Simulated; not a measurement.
# Timings for Sn2H: PBE, CCSD(T) and more

Sn2H has 3 atoms, and is taken here as neutral and with spin multiplicity 4, which need not be its ground state. A run at the CCSD(T)/def2-TZVPP level (114 basis functions) took 11 s, on 4 threads of an Arm Neoverse V1, building on an earlier run. Every run below took under a minute.

Neighbour distances: Sn–Sn 3.02 Å, Sn–H 1.97 Å. Single points, computed with an electronic-structure code. Settings: unrestricted. Hardware for each run: 4 threads of an Arm Neoverse V1.

| Method | Basis | Energy (hartree) | Correlation energy (hartree) | Wall time | Notes |
| --- | --- | --- | --- | --- | --- |
| PBE-D4 | def2-TZVP (106 functions) | −429.15532 | – | 12 s | no search from other starts; core potential; started from an earlier run |
| revPBE-D4 | def2-TZVP (106 functions) | −429.26210 | – | 2.9 s | no search from other starts; core potential; started from an earlier run |
| B97M-V | def2-TZVP (106 functions) | −429.14427 | – | 11 s | no search from other starts; core potential; started from an earlier run |
| r²SCAN-D4 | def2-TZVP (106 functions) | −429.31708 | – | 6.5 s | no search from other starts; core potential; started from an earlier run |
| HF | STO-3G (55 functions) | −11927.03487 | – | 3.1 s | no search from other starts |
| HSE06-D4 | def2-TZVP (106 functions) | −429.16697 | – | 4.8 s | no search from other starts; core potential; started from an earlier run |
| PBE0-D4 | def2-TZVP (106 functions) | −429.16947 | – | 8.5 s | core potential; started from an earlier run |
| MP2 | def2-TZVP (106 functions) | −427.84118 | −0.57381 | 2.0 s | 8 frozen orbitals; no search from other starts; core potential; started from an earlier run |
| RPA@PBE | def2-TZVP (106 functions) | −428.04850 | −0.81294 | 16 s | 8 frozen orbitals; no search from other starts; core potential; started from an earlier run |
| CCSD(T) | def2-TZVPP (114 functions) | −427.85876 | −0.59101 | 11 s | 8 frozen orbitals; no search from other starts; core potential; started from an earlier run |

No ratio to PBE-D4/def2-TZVP is drawn for the higher levels, because of different settings or a start from an earlier run. A busy host probably lengthened the run of HF/STO-3G.

The CCSD(T)/def2-TZVPP run was launched with `dft run in.yaml --threads 4 --pin off --events-out ev --progress --plain --max-ram 3916MiB`.

Times are wall-clock times, each measured once on a host shared with other jobs, which makes it rough. The program was a development build of December 2026, and later builds may differ in speed. Unless noted, its times include a search for a lower state from other starts. Results belong to these settings; their convergence is not shown here.
